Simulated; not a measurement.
# How long does CCSD(T) take for C3H11GeN?

C3H11GeN (SMILES CC(N)[CH2][GeH3]) has 16 atoms, and is taken here as neutral and with spin multiplicity 1. A run at the CCSD(T)/def2-SVP level (143 basis functions) needed 16 s, on 2 threads of an Intel Xeon 6975P-C (Granite Rapids). Every run below took under a minute.

Neighbour distances include: Ge–C 1.97 Å, C–N 1.47 Å, C–C 1.53 to 1.54 Å, Ge–H 1.54 to 1.55 Å. Single points, computed with an electronic-structure code. Hardware for each run: 2 threads of an Intel Xeon 6975P-C (Granite Rapids).
- MP2 (def2-TZVPP, 326 functions; 13 frozen orbitals): 9.6 s; energy −2250.89375 hartree, correlation energy −1.01622 hartree
- CCSD(T) (def2-SVP, 143 functions; 13 frozen orbitals): 16 s; energy −2250.35458 hartree, correlation energy −0.93486 hartree

No cost ratio is given, since the runs differ in settings.

Another geometry was used too. Neighbour distances include: Ge–C 1.98 Å, C–N 1.46 Å, C–C 1.52 Å, Ge–H 1.49 to 1.51 Å. Single point, computed with an electronic-structure code. Settings: def2-SVP (143 functions); no search from other starts. r²SCAN-D4 took 1.6 s on 2 threads of an Intel Xeon 6975P-C (Granite Rapids). Result: energy −2252.17512 hartree, HOMO–LUMO gap 6.98 eV.

The CCSD(T)/def2-SVP run was launched with `dft run input.yaml --threads 2 --pin off --max-ram 5220MiB --events-out events.jsonl --progress --plain --runs-dir runs`.

Each time is the wall time of a single run on a shared host, where other jobs can slow it. The times of the program are those of a development build of December 2026. Unless noted, its times include a search for a lower state from other starts. The results hold for the settings shown, and need not be converged.
